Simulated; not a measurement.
Timings for TaNH4SO2: BLYP, CCSD(T) and more

TaNH4SO2 (SMILES [NH2][Ta]([OH])([OH])=[S]) has 9 atoms, and is taken here as neutral and with spin multiplicity 1. A run at the CCSD(T)/def2-TZVPP level (247 basis functions) finished in 6.5 s, on one NVIDIA H100 GPU and 2 threads of an AMD EPYC 7R13 (Zen 3). Every run below took under a minute.

Neighbour distances include: Ta–S 2.17 Å, Ta–O 1.90 Å, Ta–N 1.97 Å, O–H 0.96 Å. Single points, run with an electronic-structure code. Settings: core potential.

Method            Basis                       Energy (hartree)  Correlation energy (hartree)  HOMO–LUMO gap (eV)  Dipole (D)  Wall time  Hardware                                            Notes
BLYP-D4           def2-TZVPP (247 functions)  −663.12909        –                             4.29                –           3.6 s      2 threads, AMD EPYC 7R13 (Zen 3)
revPBE-D4         def2-TZVPP (247 functions)  −663.10778        –                             4.35                –           3.5 s      2 threads, AMD EPYC 7R13 (Zen 3)
B97M-V            def2-TZVPP (247 functions)  −663.01082        –                             4.86                –           12 s       2 threads, AMD EPYC 7R13 (Zen 3)
r²SCAN-D4         def2-TZVPP (247 functions)  −663.07181        –                             4.76                2.17        8.5 s      2 threads, AMD EPYC 7R13 (Zen 3)                    also forces
B3LYP-D3(BJ)-ATM  def2-TZVPP (247 functions)  −663.21650        –                             –                   –           5.5 s      2 threads, AMD EPYC 7R13 (Zen 3)
HSE06-D4          def2-TZVPP (247 functions)  −662.77438        –                             5.53                –           6.0 s      2 threads, AMD EPYC 7R13 (Zen 3)
PBE0-D4           def2-TZVPP (247 functions)  −662.79228        –                             6.31                –           5.5 s      2 threads, AMD EPYC 7R13 (Zen 3)
PBE-QIDH          def2-TZVPP (247 functions)  −662.58417        –                             –                   –           9.5 s      2 threads, AMD EPYC 7R13 (Zen 3)                    8 frozen orbitals
MP2               def2-QZVPP (442 functions)  −662.18418        −1.40287                      –                   –           8.5 s      1 × NVIDIA H100 + 2 threads, AMD EPYC 7R13 (Zen 3)  8 frozen orbitals
RPA@PBE           def2-TZVPP (247 functions)  −662.60405        −1.92642                      –                   –           9.0 s      2 threads, AMD EPYC 7R13 (Zen 3)                    8 frozen orbitals
CCSD(T)           def2-TZVPP (247 functions)  −662.09886        −1.33908                      –                   –           6.5 s      1 × NVIDIA H100 + 2 threads, AMD EPYC 7R13 (Zen 3)  8 frozen orbitals

At the same numerical settings on the same kind of machine, PBE0-D4/def2-TZVPP took about 1.5 times as long as BLYP-D4/def2-TZVPP, PBE-QIDH/def2-TZVPP about 2.7 times and RPA@PBE/def2-TZVPP about 2.5 times. No ratio to BLYP-D4/def2-TZVPP is drawn for r²SCAN-D4/def2-TZVPP, MP2/def2-QZVPP or CCSD(T)/def2-TZVPP, since the runs differ in hardware or settings.

The CCSD(T)/def2-TZVPP run was launched with:
    dft run in.yaml --threads 2 --pin off --events-out ev --progress --plain --max-ram 32768MiB --backend cuda --devices 0, --max-vram 18GiB

Each time is the wall time of a single run on a host shared with other jobs, which makes it rough. Other jobs may have used the GPU too. The program was a development build of December 2026, and later builds may differ in speed. Unless noted, its times include a search for a lower state from other starts. The results hold for the settings shown, and need not be converged.
